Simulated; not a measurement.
# The cost of calculations on In12As12H30

In12As12H30 has 54 atoms, and is taken here as neutral and with spin multiplicity 3, which need not be its ground state. A run at the PBE0-D4/def2-SVP level (846 basis functions) needed 57 s, on one NVIDIA H100 GPU and 11 threads of an AMD EPYC 7R13 (Zen 3). Every run below took under a minute.

Neighbour distances: In–As 2.62 to 2.76 Å, In–H 1.74 to 1.75 Å, As–H 1.53 Å. Single points, run with an electronic-structure code. Settings: def2-SVP (846 functions); unrestricted; no search from other starts; density fitting; core potential. Each one ran with one NVIDIA H100 GPU and 11 threads of an AMD EPYC 7R13 (Zen 3).
- PBE-D4 (started from an earlier run): 28 s; energy −29123.29565 hartree
- PBE0-D4: 57 s; energy −29124.11058 hartree

No ratio is drawn from the two times, since the runs differ in settings.

The PBE0-D4 run was launched with `dft run in.yaml --threads 11 --pin off --events-out ev --progress --plain --max-ram 174080MiB --backend cuda --devices 0, --max-vram 75GiB`.

Each time is the wall time of a single run on a shared host, where other jobs can slow it. The times of the program are those of a development build of December 2026. Results belong to these settings; their convergence is not shown here.
